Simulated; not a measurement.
# The cost of calculations on CH9N2

CH9N2 (SMILES CN.[NH4+]) has 12 atoms, and is taken here with a charge of +1 and with spin multiplicity 1. A run at the CCSD(T)/def2-TZVPPD level (264 basis functions) needed 91 s, on 4 threads of an Arm Neoverse V2. Every run below took under five minutes.

Neighbour distances: C–N 1.43 Å, N–H 1.01 to 1.04 Å, C–H 1.09 to 1.12 Å. No bond of normal length joins NH4 and CH5N, which come within 1.65 Å. Single points, run with an electronic-structure code. Hardware for each run: 4 threads of an Arm Neoverse V2.

| Method | Basis | Energy (hartree) | Correlation energy (hartree) | Wall time | Notes |
| --- | --- | --- | --- | --- | --- |
| PBE-D4 | def2-TZVPPD (264 functions) | −152.63021 | – | 1.6 s |  |
| revPBE-D4 | def2-TZVPPD (264 functions) | −152.79682 | – | 1.8 s |  |
| B97M-V | def2-TZVPPD (264 functions) | −152.80490 | – | 5.5 s |  |
| r²SCAN-D4 | def2-TZVPPD (264 functions) | −152.73490 | – | 2.6 s |  |
| HF | STO-3G (24 functions) | −149.89421 | – | 0.10 s |  |
| B3LYP-D4 | def2-TZVPPD (264 functions) | −152.84457 | – | 1.9 s |  |
| HSE06-D4 | def2-TZVPPD (264 functions) | −152.63949 | – | 1.8 s |  |
| ωB97M-V | def2-TZVPPD (264 functions) | −152.73554 | – | 5.5 s |  |
| B2PLYP | def2-TZVPPD (264 functions) | −152.69372 | – | 4.0 s | 3 frozen orbitals |
| MP2 | def2-QZVPPD (486 functions) | −152.51203 | −0.67973 | 15 s | 3 frozen orbitals |
| CCSD(T) | def2-TZVPPD (264 functions) | −152.52579 | −0.70054 | 91 s | 3 frozen orbitals |

At the same numerical settings on the same kind of machine, ωB97M-V/def2-TZVPPD took about 3.6 times as long as PBE-D4/def2-TZVPPD, B2PLYP/def2-TZVPPD about 2.6 times and CCSD(T)/def2-TZVPPD about 59 times. No ratio to PBE-D4/def2-TZVPPD is drawn for MP2/def2-QZVPPD, since the runs differ in settings.

The CCSD(T)/def2-TZVPPD run was launched with `dft run in.yaml --threads 4 --pin off --events-out ev --progress --plain --max-ram 9574MiB`.

Times are wall-clock times, each measured once on a shared host, where other jobs can slow it. The program was a development build of December 2026, and later builds may differ in speed. Unless noted, its times include a search for a lower state from other starts. Results belong to these settings; their convergence is not shown here.
